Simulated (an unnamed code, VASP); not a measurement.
# Timings for Ga3AlAs4: PBE, HSE06 and more

The system is a crystal of composition Ga3AlAs4. A run at the HSE06 level (8 atoms, 4×4×2 k mesh) took 37 s in the unnamed code, on one NVIDIA H100 GPU and 2 threads of an AMD EPYC 7R13 (Zen 3).

Cell: 8 atoms, space group P-4m2, edges of 4.013, 4.013 and 11.319 Å, angles of 90°, 22.78 Å³ per atom. Single points with forces, stress and bands on a path, run with the unnamed code. Settings: no spin polarisation.
- PBE (plane waves to 420 eV with PAW; 6×6×2 mesh): 23 s on 2 threads of an AMD EPYC 7R13 (Zen 3); gap 0.79 eV, pressure 2.5 GPa, largest force 0.056 eV/Å
- r²SCAN (plane waves to 500 eV with PAW; 6×6×2 mesh; also fields on a grid): 18 s on 2 threads of an AMD EPYC 7R13 (Zen 3); gap 1.29 eV, pressure 0.0 GPa, largest force 0.004 eV/Å
- HSE06 (plane waves to 420 eV with PAW; 4×4×2 mesh): 37 s on one NVIDIA H100 GPU and 2 threads of an AMD EPYC 7R13 (Zen 3); gap 1.67 eV, pressure 0.6 GPa, largest force 0.027 eV/Å
- PBE0 (plane waves to 420 eV with PAW; 4×4×2 mesh): 38 s on one NVIDIA H100 GPU and 2 threads of an AMD EPYC 7R13 (Zen 3); gap 2.27 eV, pressure 0.4 GPa, largest force 0.017 eV/Å

No ratio to PBE is drawn for r²SCAN, HSE06 or PBE0, since the runs differ in hardware or settings.

Starting cell: 8 atoms, space group P-4m2, edges of 4.064, 4.064 and 11.454 Å, angles of 90°, 23.65 Å³ per atom. Relaxation of cell and atoms, computed with VASP 6.6.1. Settings: plane waves to 550 eV with PAW (Al, As, Ga_d); a 6×6×2 k mesh; no spin polarisation; r²SCAN. Result: relaxed volume 22.79 Å³/atom, gap 1.27 eV.

r²SCAN includes a first relaxation with PBE.

Each step of the r²SCAN (VASP) run was launched with `mpirun -np 1 vasp_std > vasp.out`.

Each time is the wall time of a single run on a shared host, where other jobs can slow it. Other jobs may have used the GPU too. The times of the unnamed code are those of a development build of December 2026. Gaps are read on the k mesh, which can miss the band edges. The results hold for the settings shown, and need not be converged.
